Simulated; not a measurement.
Timings for TiNCl: PBE, RPA@PBE and more

TiNCl has 3 atoms, and is taken here as neutral and with spin multiplicity 3, which need not be its ground state. A run at the RPA@PBE/def2-SVP level (63 basis functions) needed 54 s, on 1 thread of an AMD EPYC 7R13 (Zen 3).

Neighbour distances: Ti–Cl 2.23 Å, Ti–N 2.01 Å. Single points, computed with an electronic-structure code. Settings: def2-SVP (63 functions); unrestricted. Each one ran with 1 thread of an AMD EPYC 7R13 (Zen 3).

Method   Energy (hartree)  Correlation energy (hartree)  Dipole (D)  Wall time  Notes
BLYP     −1364.05379       –                             –           46 s
PBE      −1363.56178       –                             –           40 s
r²SCAN   −1363.94722       –                             4.45        1.9 min    also forces
HF       −1362.05648       –                             –           28 s
B3LYP    −1364.05232       –                             –           39 s
PBE0     −1363.60362       –                             4.25        1.7 min    also forces
ωB97M-V  −1363.92127       –                             4.13        4.8 min    also forces
B2PLYP   −1363.55631       –                             –           94 s       15 frozen orbitals
RPA@PBE  −1362.56564       −0.66270                      –           54 s       15 frozen orbitals

No ratio to PBE is drawn for the higher levels, because of different settings or searches for a lower state. ⟨S²⟩ of the unrestricted determinant reaches 2.94, against 2.00 for a pure spin state.

The RPA@PBE run was launched with:
    dft run in.yaml --threads 1 --pin off --events-out ev --progress --plain --max-ram 4096MiB --backend cpu

Each time is the wall time of a single run on a host shared with other jobs, which makes it rough. The program was a development build of December 2026, and later builds may differ in speed. Unless noted, its times include a search for a lower state from other starts. Results belong to these settings; their convergence is not shown here.
